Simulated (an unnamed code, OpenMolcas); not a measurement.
# The cost of calculations on C2H8BN

C2H8BN has 12 atoms, and is taken here with a charge of +1 and with spin multiplicity 2. A run at the CCSD(T)/cc-pVDZ level (96 basis functions) needed 81 s in the unnamed code, on 1 thread of an Intel Xeon Platinum 8375C (Ice Lake).

Neighbour distances: C–N 1.45 Å, B–N 1.38 Å, C–H 1.09 to 1.10 Å, B–H 1.20 Å. Single points, run with the unnamed code. Settings: cc-pVDZ (96 functions); unrestricted. Each one ran with 1 thread of an Intel Xeon Platinum 8375C (Ice Lake).

| Method | Energy (hartree) | Correlation energy (hartree) | Wall time | Notes |
| --- | --- | --- | --- | --- |
| PBE | −160.06937 | – | 12 s |  |
| SVWN5 | −158.77580 | – | 6.3 s |  |
| r²SCAN | −160.20229 | – | 21 s |  |
| HF | −159.25170 | – | 8.1 s |  |
| B3LYP | −160.31056 | – | 15 s |  |
| HSE06 | −160.09189 | – | 20 s |  |
| PBE0 | −160.10172 | – | 14 s |  |
| PBE-QIDH | −160.03557 | – | 18 s | 4 frozen orbitals |
| MP2 | −159.74948 | −0.49778 | 8.4 s | 4 frozen orbitals |
| RPA@PBE | −160.09967 | −0.89483 | 26 s | 4 frozen orbitals |
| CCSD(T) | −159.82889 | −0.57719 | 81 s | 4 frozen orbitals |

No ratio to PBE is drawn for the higher levels, because of different settings or searches for a lower state. MP2 gives 86 % of the correlation energy of CCSD(T).

The geometry is the same as above. Single points, computed with OpenMolcas 26.06. Settings: cc-pVDZ (96 functions); unrestricted. Each one ran with 1 thread of an Intel Xeon Platinum 8259CL (Cascade Lake).

| Method | Energy (hartree) |
| --- | --- |
| PBE | −160.06936 |
| r²SCAN | −160.20229 |
| HF | −159.25170 |
| B3LYP | −160.31056 |

The CCSD(T) run was launched with `dft run in.yaml --threads 1 --pin off --max-ram 3480MiB --events-out events.jsonl --progress --plain --runs-dir runs`.

Each time is the wall time of a single run on a host shared with other jobs, which makes it rough. The times of the unnamed code are those of a development build of December 2026. Unless noted, its times include a search for a lower state from other starts. Results belong to these settings; their convergence is not shown here.
